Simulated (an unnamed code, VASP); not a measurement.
# How long does r²SCAN take for BaZnCl4?

The system is a crystal of composition BaZnCl4. A relaxation of cell and atoms at the r²SCAN+rVV10 level (6 atoms, 6×6×6 k mesh) finished in 2.5 min in the unnamed code, on 2 threads of an AMD EPYC (Zen 3).

Starting cell: 6 atoms, space group R-3m, edges of 6.520 Å, angles of 48.9°, 24.06 Å³ per atom. Relaxation of cell and atoms, computed with the unnamed code. Further output: fields on a grid. Settings: plane waves to 500 eV with PAW; a 6×6×6 k mesh; no spin polarisation. r²SCAN+rVV10 took 2.5 min on 2 threads of an AMD EPYC (Zen 3). Result: relaxed volume 24.48 Å³/atom, gap 3.14 eV.

The cell is the same as at the start above. Single point with forces, stress and fields on a grid, run with VASP 6.6.1. Settings: plane waves to 500 eV with PAW (Ba_sv, Cl, Zn); a 6×6×6 k mesh; no spin polarisation; PBEsol. Result: gap 2.45 eV, pressure 0.4 GPa, largest force 0.068 eV/Å.

The r²SCAN+rVV10 run was launched with `dft run input.yaml --threads 2 --pin off --max-ram 2211MiB --backend cpu --events-out ev --progress --plain --runs-dir out`.

Times are wall-clock times, each measured once on a shared host, where other jobs can slow it. The unnamed code was a development build of December 2026, and later builds may differ in speed. Gaps are read on the k mesh, which can miss the band edges. The results hold for the settings shown, and need not be converged.
